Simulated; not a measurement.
Timings for SiPH3: PBE, CCSDT(Q) and more

SiPH3 has 5 atoms, and is taken here as neutral and with spin multiplicity 3, which need not be its ground state. A run at the CCSDT(Q)/cc-pVDZ level (51 basis functions) needed 36 s, on 1 thread of an Arm Neoverse V1.

Neighbour distances: Si–P 2.06 Å, P–H 1.54 Å, Si–H 1.50 to 1.77 Å. Single points, run with an electronic-structure code. Settings: cc-pVDZ (51 functions); unrestricted. Each run used 1 thread of an Arm Neoverse V1.

Method    Energy (hartree)  Correlation energy (hartree)  Wall time  Notes
PBE       −632.19825        –                             1.4 s
r²SCAN    −632.45859        –                             4.0 s
HF        −631.28684        –                             0.51 s
B3LYP     −632.54563        –                             1.9 s
PBE0      −632.25755        –                             2.0 s
ωB97M-V   −632.44781        –                             11 s
PBE-QIDH  −632.05816        –                             2.2 s      10 frozen orbitals
RPA@PBE   −631.65933        −0.39576                      1.8 s      10 frozen orbitals
CCSD(T)   −631.53426        −0.24742                      2.9 s      10 frozen orbitals
CCSDT(Q)  −631.53617        −0.24933                      36 s       10 frozen orbitals

No ratio to PBE is drawn for the higher levels, because of searches for a lower state. CCSDT(Q) lies 1.91 millihartree below CCSD(T).

The CCSDT(Q) run was launched with:
    dft run in.yaml --threads 1 --pin off --events-out ev --progress --plain --max-ram 2393MiB

Each time is the wall time of a single run on a host shared with other jobs, which makes it rough. The times of the program are those of a development build of December 2026. Unless noted, its times include a search for a lower state from other starts. Results belong to these settings; their convergence is not shown here.
